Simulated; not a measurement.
How long does PBE0 take for AlBNH?

AlBNH has 4 atoms, and is taken here as neutral and with spin multiplicity 1. A geometry optimisation at the PBE0/def2-TZVP level (105 basis functions) took 22 s, on 1 thread of an Intel Xeon 6975P-C (Granite Rapids). Every run below took under a minute.

Neighbour distances: Al–N 2.06 Å, Al–B 2.07 Å, B–N 1.31 Å, N–H 1.01 Å. Single points, run with an electronic-structure code. Each run used 1 thread of an Intel Xeon Platinum 8488C (Sapphire Rapids).

Method     Basis                    Energy (hartree)  HOMO–LUMO gap (eV)  Wall time  Notes
r²SCAN-D4  def2-SVP (51 functions)  −322.35726        1.94                0.79 s     no search from other starts
HF         STO-3G (20 functions)    −317.59610        –                   0.08 s

No cost ratio is given, since the runs differ in settings.

Neighbour distances at the start: Al–N 2.06 Å, Al–B 2.07 Å, B–N 1.31 Å, N–H 1.01 Å. Geometry optimisation, computed with an electronic-structure code. Settings: def2-TZVP (105 functions). PBE0 took 22 s on 1 thread of an Intel Xeon 6975P-C (Granite Rapids). Result: energy −322.41712 hartree.

The PBE0/def2-TZVP run was launched with:
    dft run in.yaml --threads 1 --pin off --events-out ev --progress --plain --max-ram 2176MiB

Each time is the wall time of a single run on a host shared with other jobs, which makes it rough. The program was a development build of December 2026, and later builds may differ in speed. Unless noted, its times include a search for a lower state from other starts. The results hold for the settings shown, and need not be converged.
